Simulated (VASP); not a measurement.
GaC30 at 3 levels of theory: results, times and hardware

The system is a supercell of composition GaC30 with a charge of −1 per cell. A run at the HSE06 level (31 atoms, 1×1×1 shifted k mesh) finished in 4.0 min in VASP, with 1 MPI rank on an AMD EPYC (Zen 5). Every run below took under five minutes.

Cell: 31 atoms, edges of 6.186 Å, angles of 109.5°, 5.88 Å³ per atom. Single points with forces and stress, run with VASP 6.6.1. Settings: no spin polarisation. Each run used 1 MPI rank on an AMD EPYC (Zen 5).

Method  Basis                  k mesh         Gap (eV)  Largest force (eV/Å)  Wall time  Notes
PBE     PAW (C, Ga_d), 520 eV  1×1×1          none      0.673                 43 s
r²SCAN  PAW (C, Ga_d), 580 eV  1×1×1 shifted  none      0.138                 4.4 min    symmetry off
HSE06   PAW (C, Ga_d), 520 eV  1×1×1 shifted  –         0.208                 4.0 min    PRECFOCK = Fast; symmetry off

No ratio to PBE is drawn for r²SCAN or HSE06, since the runs differ in settings. The times of r²SCAN and HSE06 include a first step with PBE, which took 66 s and 57 s.

Each step of the HSE06 run was launched with:
    mpirun -np 1 vasp_std > vasp.out

Times are wall-clock times, each measured once on a shared host, where other jobs can slow it. The 1×1×1 mesh is coarse, and a denser one would cost more. Results belong to these settings; their convergence is not shown here.
